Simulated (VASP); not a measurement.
# What PBE and r²SCAN cost for Cs3Tl2Br9

The system is a crystal of composition Cs3Tl2Br9. A run at the r²SCAN level (14 atoms, 4×4×3 k mesh) needed 18 min in VASP, with 1 MPI rank on an Intel Xeon Platinum 8488C (Sapphire Rapids).

Cell: 14 atoms, space group P-3m1, edges of 7.865, 7.865 and 9.625 Å, angles of 90°, 90° and 120°, 36.83 Å³ per atom. Single points with forces, stress and field gradients, computed with VASP 6.6.1. Settings: a 4×4×3 k mesh; no spin polarisation. Each run used 1 MPI rank on an Intel Xeon Platinum 8488C (Sapphire Rapids).
- PBE (plane waves to 520 eV with PAW (Br, Cs_sv, Tl_d)): 9.6 min; gap 0.17 eV, pressure 1.0 GPa, largest force 0.167 eV/Å
- r²SCAN (plane waves to 440 eV with PAW (Br, Cs_sv, Tl_d)): 18 min; gap 0.42 eV, pressure 0.0 GPa, largest force 0.011 eV/Å

No cost ratio is given, since the runs differ in settings. The time of r²SCAN includes a first step with PBE, which took 3.6 min.

Each step of the r²SCAN run was launched with `mpirun -np 1 vasp_std > vasp.out`.

Times are wall-clock times, each measured once on a shared host, where other jobs can slow it. Gaps are read on the k mesh, which can miss the band edges. The results hold for the settings shown, and need not be converged.
